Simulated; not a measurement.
What HF and r²SCAN cost for In2H2Br2F2

In2H2Br2F2 has 8 atoms, and is taken here as neutral and with spin multiplicity 1. A run at the r²SCAN-D4/def2-SVP level (154 basis functions) took 2.3 s, on 2 threads of an Intel Xeon 6975P-C (Granite Rapids). Every run below took under ten seconds.

Neighbour distances: In–Br 2.46 to 3.10 Å, In–F 2.14 Å, In–H 1.66 Å, Br–H 1.40 Å. No bond of normal length joins InHBrF2 and InHBr, which come within 2.58 Å. Single points, computed with an electronic-structure code. Hardware for each run: 2 threads of an Intel Xeon 6975P-C (Granite Rapids).

Method     Basis                     Energy (hartree)  HOMO–LUMO gap (eV)  Wall time  Notes
r²SCAN-D4  def2-SVP (154 functions)  −5728.91481       5.27                2.3 s      no search from other starts; core potential
HF         STO-3G (102 functions)    −16652.42605      –                   1.7 s

No ratio is drawn from the two times, since the runs differ in settings.

The r²SCAN-D4/def2-SVP run was launched with:
    dft run input.yaml --threads 2 --pin off --max-ram 6090MiB --events-out events.jsonl --progress --plain --runs-dir runs

Each time is the wall time of a single run on a shared host, where other jobs can slow it. The program was a development build of December 2026, and later builds may differ in speed. Unless noted, its times include a search for a lower state from other starts. The results hold for the settings shown, and need not be converged.
